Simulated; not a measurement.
The cost of calculations on GaBHCl

GaBHCl has 4 atoms, and is taken here with a charge of +1 and with spin multiplicity 4, which need not be its ground state. A run at the CCSDT(Q)/cc-pVDZ level (64 basis functions) took 2.4 min, on 1 thread of an Arm Neoverse V1. Every run below took under five minutes.

Neighbour distances: Ga–Cl 2.15 Å, Ga–B 2.04 Å, Ga–H 1.55 Å. Single points, run with an electronic-structure code. Settings: cc-pVDZ (64 functions); unrestricted. Hardware for each run: 1 thread of an Arm Neoverse V1.

Method    Energy (hartree)  Correlation energy (hartree)  Wall time  Notes
PBE       −2409.44346       –                             17 s
revPBE    −2409.74101       –                             16 s
r²SCAN    −2409.91023       –                             54 s
HF        −2407.53815       –                             8.0 s
HSE06     −2409.51070       –                             6.5 s
PBE0      −2409.52014       –                             6.0 s
ωB97M-V   −2409.80851       –                             30 s
B2PLYP    −2409.36275       –                             15 s       20 frozen orbitals
MP2       −2407.73137       −0.19333                      12 s       20 frozen orbitals; density fitting
RPA@PBE   −2407.91075       −0.43036                      23 s       20 frozen orbitals
CCSD(T)   −2407.78291       −0.24476                      53 s       20 frozen orbitals
CCSDT(Q)  −2407.78573       −0.24757                      2.4 min    20 frozen orbitals

No ratio to PBE is drawn for the higher levels, because of different settings or searches for a lower state. CCSDT(Q) lies 2.82 millihartree below CCSD(T). The T1 diagnostic reaches 0.057, so coupled cluster is less dependable here than usual.

The CCSDT(Q) run was launched with:
    dft run in.yaml --threads 1 --pin off --events-out ev --progress --plain --max-ram 2393MiB

Each time is the wall time of a single run on a shared host, where other jobs can slow it. The program was a development build of December 2026, and later builds may differ in speed. Unless noted, its times include a search for a lower state from other starts. The results hold for the settings shown, and need not be converged.
